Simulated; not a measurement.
# What PBEsol and HSE06 cost for YGaAs2

The system is a crystal of composition YGaAs2. A run at the HSE06 level (4 atoms, 4×4×2 k mesh) needed 81 s, on 4 threads of an Arm Neoverse N1. Every run below took under five minutes.

Cell: 4 atoms, space group P4/mmm, edges of 3.975, 3.975 and 5.794 Å, angles of 90°, 22.89 Å³ per atom. Single points with forces and stress, computed with an electronic-structure code. Settings: plane waves to 420 eV with PAW; no spin polarisation. Each one ran with 4 threads of an Arm Neoverse N1.
- PBEsol (4×4×4 mesh): 2.4 s; no gap, pressure −1.9 GPa
- HSE06 (4×4×2 mesh): 81 s; no gap, pressure 0.3 GPa

No cost ratio is given, since the runs differ in settings.

The HSE06 run was launched with `dft run input.yaml --threads 4 --pin off --max-ram 3686MiB --backend cpu --events-out ev --progress --plain --runs-dir out`.

Times are wall-clock times, each measured once on a shared host, where other jobs can slow it. The program was a development build of December 2026, and later builds may differ in speed. The 4×4×2 mesh is coarse, and a denser one would cost more. The results hold for the settings shown, and need not be converged.
